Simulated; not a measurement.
What PBE and PBE0 cost for Na4H4

Na4H4 has 8 atoms, and is taken here with a charge of −1 and with spin multiplicity 2. A run at the PBE0-D4/def2-TZVPD level (176 basis functions) needed 33 s, on 4 threads of an Intel Xeon at 2.5 GHz, building on an earlier run. Every run below took under a minute.

Neighbour distances: Na–Na 3.63 to 3.64 Å, Na–H 2.04 Å. Single points, run with an electronic-structure code. Settings: def2-TZVPD (176 functions); unrestricted; no search from other starts; started from an earlier run. Hardware for each run: 4 threads of an Intel Xeon at 2.5 GHz.

Method     Energy (hartree)  Wall time
PBE-D4     −651.08782        26 s
r²SCAN-D4  −651.42812        45 s
PBE0-D4    −651.14551        33 s

No ratio to PBE-D4 is drawn for r²SCAN-D4 or PBE0-D4, because of a start from an earlier run. The highest filled level lies above zero in at least one run, where the extra charge is then held only by the finite basis.

The PBE0-D4 run was launched with:
    dft run in.yaml --threads 4 --pin off --events-out ev --progress --plain --max-ram 3916MiB

Times are wall-clock times, each measured once on a shared host, where other jobs can slow it. The times of the program are those of a development build of December 2026. Results belong to these settings; their convergence is not shown here.
